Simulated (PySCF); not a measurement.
# How long does PBE0 take for C4H7O2?

C4H7O2 (SMILES [CH-]1COCCO1) has 13 atoms, and is taken here with a charge of −1 and with spin multiplicity 1. A run at the PBE0-D3(BJ)/ma-def2-TZVP level (252 basis functions) took 22 s in PySCF, on 1 thread of an Arm Neoverse N1. Every run below took under a minute.

Neighbour distances: C–O 1.38 to 1.47 Å, C–C 1.49 to 1.53 Å, C–H 1.10 to 1.13 Å. Single points, computed with PySCF 2.14.0 (with in-house routines). Settings: ma-def2-TZVP (252 functions); density fitting. Hardware for each run: 1 thread of an Arm Neoverse N1.

| Method | Energy (hartree) | HOMO–LUMO gap (eV) | Wall time |
| --- | --- | --- | --- |
| BLYP-D3(BJ) | −307.04208 | 1.05 | 51 s |
| HF | −305.26680 | 5.73 | 6.9 s |
| PBE0-D3(BJ) | −306.77977 | 2.30 | 22 s |

With matching settings and hardware, PBE0-D3(BJ) took about 0.44 times as long as BLYP-D3(BJ). A ratio under one can come from fewer iterations or a quieter host. The highest filled level lies above zero in at least one run, where the extra charge is then held only by the finite basis.

Each time is the wall time of a single run on a shared host, where other jobs can slow it. The results hold for the settings shown, and need not be converged.
